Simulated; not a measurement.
# Timings for BSiHSO: PBE, CCSD(T) and more

BSiHSO has 5 atoms, and is taken here as neutral and with spin multiplicity 1. A run at the CCSD(T)/def2-TZVPP level (160 basis functions) needed 31 s, on 2 threads of an Intel Xeon at 2.7 GHz. Every run below took under a minute.

Neighbour distances: Si–O 1.65 Å, B–S 1.61 Å, B–Si 2.07 Å, O–H 0.96 Å. Single points, run with an electronic-structure code. Settings: def2-TZVPP (160 functions). Each run used 2 threads of an Intel Xeon at 2.7 GHz.
- PBE-D4: 2.4 s; energy −788.00841 hartree
- r²SCAN-D4: 4.3 s; energy −788.32756 hartree
- B3LYP-D4: 3.1 s; energy −788.48643 hartree
- PBE0-D4: 3.6 s; energy −788.06205 hartree, HOMO–LUMO gap 3.86 eV
- ωB97M-V: 8.0 s; energy −788.37365 hartree
- CCSD(T) (12 frozen orbitals): 31 s; energy −787.32580 hartree, correlation energy −0.65175 hartree

With matching settings and hardware, r²SCAN-D4 took about 1.8 times as long as PBE-D4, ωB97M-V about 3.3 times and CCSD(T) about 13 times.

The CCSD(T) run was launched with `dft run in.yaml --threads 2 --pin off --events-out ev --progress --plain --max-ram 4352MiB`.

Each time is the wall time of a single run on a host shared with other jobs, which makes it rough. The times of the program are those of a development build of December 2026. Unless noted, its times include a search for a lower state from other starts. Results belong to these settings; their convergence is not shown here.
